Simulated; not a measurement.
# Timings for C22H29IO: PBE, PBE0 and more

C22H29IO (SMILES CCC(CC(C)c1ccc(I)cc1)c1ccc(OC(C)(C)C)cc1) has 53 atoms, and is taken here as neutral and with spin multiplicity 1. A run at the PBE0-D4/def2-TZVP level (937 basis functions) needed 2.3 min, on 8 threads of an AMD EPYC, building on an earlier run.

Neighbour distances: C–I 2.12 Å, C–O 1.37 to 1.46 Å, C–C 1.40 to 1.55 Å, C–H 1.10 to 1.11 Å. Single points, run with an electronic-structure code. Settings: no search from other starts. Hardware for each run: 8 threads of an AMD EPYC.

| Method | Basis | Energy (hartree) | HOMO–LUMO gap (eV) | Dipole (D) | Wall time | Notes |
| --- | --- | --- | --- | --- | --- | --- |
| PBE-D4 | def2-TZVP (937 functions) | −1227.89097 | 3.85 | – | 46 s | density fitting; core potential; started from an earlier run |
| r²SCAN-D4 | def2-SVP (493 functions) | −1227.64673 | 4.27 | 1.15 | 33 s | density fitting; core potential; started from an earlier run; also forces |
| HF | STO-3G (171 functions) | −7764.37733 | 13.32 | – | 8.6 s |  |
| B3LYP-D4 | def2-SVP (493 functions) | −1228.26776 | 5.40 | – | 48 s | density fitting; core potential; started from an earlier run |
| PBE0-D4 | def2-TZVP (937 functions) | −1228.02037 | 5.72 | – | 2.3 min | density fitting; core potential; started from an earlier run |

No ratio to PBE-D4/def2-TZVP is drawn for r²SCAN-D4/def2-SVP, B3LYP-D4/def2-SVP or PBE0-D4/def2-TZVP, because of different settings or a start from an earlier run.

The PBE0-D4/def2-TZVP run was launched with `dft run in.yaml --threads 8 --pin off --events-out ev --progress --plain --max-ram 19148MiB`.

Times are wall-clock times, each measured once on a shared host, where other jobs can slow it. The times of the program are those of a development build of December 2026. The results hold for the settings shown, and need not be converged.
